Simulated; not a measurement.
# The cost of calculations on BeBSiH2OF

BeBSiH2OF has 7 atoms, and is taken here as neutral and with spin multiplicity 1. A run at the r²SCAN-D4/def2-SVP level (79 basis functions) took 1.5 s, on 2 threads of an Arm Neoverse V1.

Neighbour distances include: Si–F 1.62 Å, Si–O 1.83 Å, Be–Si 2.15 Å, B–O 1.23 Å. Single points, computed with an electronic-structure code. Each run used 2 threads of an Arm Neoverse V1.
- r²SCAN-D4 (def2-SVP, 79 functions; no search from other starts): 1.5 s; energy −504.95830 hartree
- HF (STO-3G, 31 functions): 0.12 s; energy −497.44639 hartree

No ratio is drawn from the two times, since the runs differ in settings.

The r²SCAN-D4/def2-SVP run was launched with `dft run input.yaml --threads 2 --pin off --max-ram 4350MiB --events-out events.jsonl --progress --plain --runs-dir runs`.

Times are wall-clock times, each measured once on a host shared with other jobs, which makes it rough. The program was a development build of December 2026, and later builds may differ in speed. Unless noted, its times include a search for a lower state from other starts. The results hold for the settings shown, and need not be converged.
